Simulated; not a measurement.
# How long does r²SCAN take for YAl3N4?

The system is a periodic cell of composition YAl3N4. A relaxation of cell and atoms at the r²SCAN level (16 atoms, 4×4×4 k mesh) needed 2.2 min, on 8 threads of an Intel Xeon Platinum 8488C (Sapphire Rapids).

Starting cell: 16 atoms, space group P-1, edges of 5.688, 6.139 and 6.568 Å, angles of 105.5°, 90° and 117.6°, 12.11 Å³ per atom. Relaxations of cell and atoms, run with an electronic-structure code. Settings: a 4×4×4 k mesh; no spin polarisation.
- LDA (plane waves to 420 eV with PAW (an earlier set)): 21 s on 8 threads of an AMD EPYC 9R45 (Zen 5); relaxed volume 11.28 Å³/atom, gap 2.25 eV
- PBE (plane waves to 420 eV with PAW (an earlier set)): 23 s on 8 threads of an AMD EPYC 9R45 (Zen 5); relaxed volume 12.10 Å³/atom, gap 2.35 eV
- r²SCAN (plane waves to 600 eV with PAW (an earlier set)): 2.2 min on 8 threads of an Intel Xeon Platinum 8488C (Sapphire Rapids); relaxed volume 11.86 Å³/atom, gap 2.96 eV

No ratio to PBE is drawn for r²SCAN, since the runs differ in hardware and settings.

The r²SCAN run was launched with `dft run input.yaml --threads 8 --pin off --max-ram 24576MiB --backend cpu --events-out ev --progress --plain --runs-dir out`.

Each time is the wall time of a single run on a host shared with other jobs, which makes it rough. The times of the program are those of a development build of December 2026. Gaps are read on the k mesh, which can miss the band edges. The results hold for the settings shown, and need not be converged.
